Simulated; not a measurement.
# CuN3H9F at 8 levels of theory: results, times and hardware

CuN3H9F has 14 atoms, and is taken here with a charge of +1 and with spin multiplicity 2. A run at the CCSD(T)/def2-SVP level (132 basis functions) finished in 1.8 min, on 4 threads of an Arm Neoverse V1, building on an earlier run.

Neighbour distances: Cu–F 1.86 Å, Cu–N 2.05 to 2.06 Å, N–H 1.03 to 1.04 Å. Single points, run with an electronic-structure code. Settings: unrestricted; no search from other starts; started from an earlier run. Each run used 4 threads of an Arm Neoverse V1.

| Method | Basis | Energy (hartree) | Correlation energy (hartree) | Wall time | Notes |
| --- | --- | --- | --- | --- | --- |
| BLYP-D4 | def2-TZVP (223 functions) | −1910.06635 | – | 5.0 s |  |
| PBE-D4 | def2-TZVP (223 functions) | −1909.48777 | – | 4.6 s |  |
| r²SCAN-D4 | def2-TZVP (223 functions) | −1909.88827 | – | 11 s | also forces |
| PBE0-D4 | def2-TZVP (223 functions) | −1909.49559 | – | 10 s |  |
| ωB97M-V | def2-TZVP (223 functions) | −1909.82080 | – | 24 s |  |
| MP2 | def2-TZVP (223 functions) | −1908.27483 | −1.27422 | 8.0 s | 13 frozen orbitals |
| RPA@PBE | def2-TZVP (223 functions) | −1908.85303 | −2.00219 | 11 s | 13 frozen orbitals |
| CCSD(T) | def2-SVP (132 functions) | −1907.51001 | −1.05651 | 1.8 min | 13 frozen orbitals |

No ratio to PBE-D4/def2-TZVP is drawn for the higher levels, because of different settings or a start from an earlier run.

The CCSD(T)/def2-SVP run was launched with `dft run in.yaml --threads 4 --pin off --events-out ev --progress --plain --max-ram 4787MiB`.

Times are wall-clock times, each measured once on a host shared with other jobs, which makes it rough. The times of the program are those of a development build of December 2026. The results hold for the settings shown, and need not be converged.
